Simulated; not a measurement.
# What PBE and CCSD(T) cost for Zr3O5

Zr3O5 has 8 atoms, and is taken here as neutral and with spin multiplicity 1. A run at the CCSD(T)/def2-SVP level (163 basis functions) finished in 4.1 min, on 4 threads of an Intel Xeon at 2.5 GHz, building on an earlier run. Every run below took under five minutes.

Neighbour distances: Zr–Zr 3.09 to 3.27 Å, Zr–O 1.74 to 2.03 Å, O–O 1.46 Å. Single points, computed with an electronic-structure code. Settings: no search from other starts; core potential; started from an earlier run. Each one ran with 4 threads of an Intel Xeon at 2.5 GHz.

| Method | Basis | Energy (hartree) | Correlation energy (hartree) | HOMO–LUMO gap (eV) | Dipole (D) | Wall time | Notes |
| --- | --- | --- | --- | --- | --- | --- | --- |
| LDA | def2-TZVP (275 functions) | −514.72720 | – | 0.51 | – | 4.8 s |  |
| PBE-D4 | def2-TZVP (275 functions) | −517.34852 | – | 0.59 | 6.05 | 9.5 s | also forces |
| r²SCAN-D4 | def2-TZVP (275 functions) | −517.54503 | – | 0.89 | – | 15 s |  |
| BHLYP-D4 | def2-TZVP (275 functions) | −517.15128 | – | 3.48 | – | 16 s |  |
| PBE0-D4 | def2-TZVP (275 functions) | −517.20670 | – | 2.09 | – | 14 s |  |
| CCSD(T) | def2-SVP (163 functions) | −515.43603 | −1.76071 | – | – | 4.1 min | 5 frozen orbitals |

No ratio to PBE-D4/def2-TZVP is drawn for the higher levels, since the runs differ in settings.

The CCSD(T)/def2-SVP run was launched with `dft run in.yaml --threads 4 --pin off --events-out ev --progress --plain --max-ram 8704MiB`.

Times are wall-clock times, each measured once on a host shared with other jobs, which makes it rough. The times of the program are those of a development build of December 2026. Results belong to these settings; their convergence is not shown here.
